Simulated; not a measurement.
# How long does CCSD(T) take for CHF2NOSn?

CHF2NOSn has 7 atoms, and is taken here with a charge of +1 and with spin multiplicity 2. A run at the CCSD(T)/def2-TZVPP level (219 basis functions) finished in 17 s, on one NVIDIA H100 GPU and 2 threads of an AMD EPYC 7R13 (Zen 3).

Neighbour distances include: Sn–F 1.90 Å, Sn–N 1.98 Å, C–O 1.16 Å, C–N 1.21 Å. Single points, computed with an electronic-structure code. Settings: unrestricted; core potential.

| Method | Basis | Energy (hartree) | Correlation energy (hartree) | Wall time | Hardware | Notes |
| --- | --- | --- | --- | --- | --- | --- |
| PBE-D4 | def2-TZVPP (219 functions) | −582.13911 | – | 36 s | 2 threads, AMD EPYC 7R13 (Zen 3) |  |
| r²SCAN-D4 | def2-TZVPP (219 functions) | −582.41854 | – | 45 s | 2 threads, AMD EPYC 7R13 (Zen 3) |  |
| B3LYP-D4 | def2-TZVPP (219 functions) | −582.57176 | – | 30 s | 2 threads, AMD EPYC 7R13 (Zen 3) |  |
| PBE0-D4 | def2-TZVPP (219 functions) | −582.12442 | – | 29 s | 2 threads, AMD EPYC 7R13 (Zen 3) |  |
| ωB97M-V | def2-TZVPP (219 functions) | −582.35387 | – | 58 s | 2 threads, AMD EPYC 7R13 (Zen 3) |  |
| B2PLYP | def2-TZVPP (219 functions) | −582.06497 | – | 41 s | 2 threads, AMD EPYC 7R13 (Zen 3) | 9 frozen orbitals |
| MP2 | def2-QZVPP (397 functions) | −581.49260 | −1.60903 | 17 s | 1 × NVIDIA H100 + 2 threads, AMD EPYC 7R13 (Zen 3) | 9 frozen orbitals |
| CCSD(T) | def2-TZVPP (219 functions) | −581.23934 | −1.37696 | 17 s | 1 × NVIDIA H100 + 2 threads, AMD EPYC 7R13 (Zen 3) | 9 frozen orbitals |

No ratio to PBE-D4/def2-TZVPP is drawn for the higher levels, because of different hardware or settings or searches for a lower state. ⟨S²⟩ of the unrestricted determinant reaches 0.92, against 0.75 for a pure spin state.

The CCSD(T)/def2-TZVPP run was launched with `dft run in.yaml --threads 2 --pin off --events-out ev --progress --plain --max-ram 31744MiB --backend cuda --devices 0, --max-vram 18GiB`.

Each time is the wall time of a single run on a host shared with other jobs, which makes it rough. Other jobs may have used the GPU too. The times of the program are those of a development build of December 2026. Unless noted, its times include a search for a lower state from other starts. Results belong to these settings; their convergence is not shown here.
